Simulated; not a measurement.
C17H13Cl3N2Si at 3 levels of theory: results, times and hardware

C17H13Cl3N2Si has 36 atoms, and is taken here with a charge of +1 and with spin multiplicity 2. A run at the B2PLYP/def2-TZVP level (815 basis functions) took 25 s, on one NVIDIA H100 GPU and 2 threads of an AMD EPYC 7R13 (Zen 3), building on an earlier run. Every run below took under a minute.

Neighbour distances include: Si–Cl 2.07 Å, Si–C 1.88 Å, C–N 1.33 to 1.35 Å, C–C 1.40 to 1.51 Å. Single points, run with an electronic-structure code. Settings: def2-TZVP (815 functions); unrestricted; no search from other starts; density fitting. Each run used one NVIDIA H100 GPU and 2 threads of an AMD EPYC 7R13 (Zen 3).

Method   Energy (hartree)  Wall time  Notes
PBE-D4   −2433.85344       8.5 s      started from an earlier run
PBE0-D4  −2434.02869       12 s
B2PLYP   −2434.28475       25 s       39 frozen orbitals; started from an earlier run

No ratio to PBE-D4 is drawn for PBE0-D4 or B2PLYP, because of different settings or a start from an earlier run.

The B2PLYP run was launched with:
    dft run in.yaml --threads 2 --pin off --events-out ev --progress --plain --max-ram 22528MiB --backend cuda --devices 0, --max-vram 18GiB

Each time is the wall time of a single run on a shared host, where other jobs can slow it. Other jobs may have used the GPU too. The program was a development build of December 2026, and later builds may differ in speed. Results belong to these settings; their convergence is not shown here.
